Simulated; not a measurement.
C3H3Mg at 2 levels of theory: results, times and hardware

C3H3Mg has 7 atoms, and is taken here with a charge of −1 and with spin multiplicity 1. A run at the r²SCAN-D4/def2-SVPD level (105 basis functions) needed 3.6 s, on 2 threads of an Intel Xeon at 2.5 GHz (Skylake/Cascade Lake). Every run below took under ten seconds.

Neighbour distances: Mg–C 2.18 Å, C–C 1.24 to 1.43 Å, C–H 1.10 Å. No bond of normal length joins C3H2Mg and H, which come within 2.19 Å. Single points, computed with an electronic-structure code. Each run used 2 threads of an Intel Xeon at 2.5 GHz (Skylake/Cascade Lake).

Method     Basis                      Energy (hartree)  HOMO–LUMO gap (eV)  Wall time  Notes
r²SCAN-D4  def2-SVPD (105 functions)  −315.80495        1.29                3.6 s      no search from other starts
HF         STO-3G (27 functions)      −310.60888        –                   0.31 s

No cost ratio is given, since the runs differ in settings.

The r²SCAN-D4/def2-SVPD run was launched with:
    dft run input.yaml --threads 2 --pin off --max-ram 4350MiB --events-out events.jsonl --progress --plain --runs-dir runs

Each time is the wall time of a single run on a host shared with other jobs, which makes it rough. The times of the program are those of a development build of December 2026. Unless noted, its times include a search for a lower state from other starts. Results belong to these settings; their convergence is not shown here.
